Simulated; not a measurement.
# How long does HSE06 take for Mg32Se31Cl?

The system is a supercell of composition Mg32Se31Cl with a charge of +1 per cell. A run at the HSE06 level (64 atoms, 1×1×1 shifted k mesh) needed 41 s, on one NVIDIA GB300 GPU and 8 threads of an Arm Neoverse V2. Every run below took under a minute.

Cell: 64 atoms, edges of 10.899 Å, angles of 90°, 20.23 Å³ per atom. Single point with forces, populations and analysis of states, computed with an electronic-structure code. Settings: plane waves to 420 eV with PAW; a 1×1×1 shifted k mesh; no spin polarisation; symmetry off. HSE06 took 41 s on one NVIDIA GB300 GPU and 8 threads of an Arm Neoverse V2. Result: gap 3.49 eV, largest force 0.058 eV/Å.

Starting cell: 64 atoms, edges of 10.899 Å, angles of 90°, 20.23 Å³ per atom. Its atoms' positions may differ from those above. Relaxation of the atoms, run with an electronic-structure code. Further output: populations. Settings: plane waves to 420 eV with PAW; a 1×1×1 shifted k mesh; no spin polarisation; symmetry off. PBEsol took 5.6 s on one NVIDIA GB300 GPU and 8 threads of an Arm Neoverse V2. Result: gap 2.54 eV.

The HSE06 run was launched with `dft run in.yaml --threads 8 --pin off --max-ram 118750MiB --runs-dir r --events-out ev --progress --plain --backend cuda --devices 0,`.

Each time is the wall time of a single run on a host shared with other jobs, which makes it rough. Other jobs may have used the GPU too. The times of the program are those of a development build of December 2026. Gaps lie between the cell's highest filled and lowest empty level on the k mesh. The results hold for the settings shown, and need not be converged.
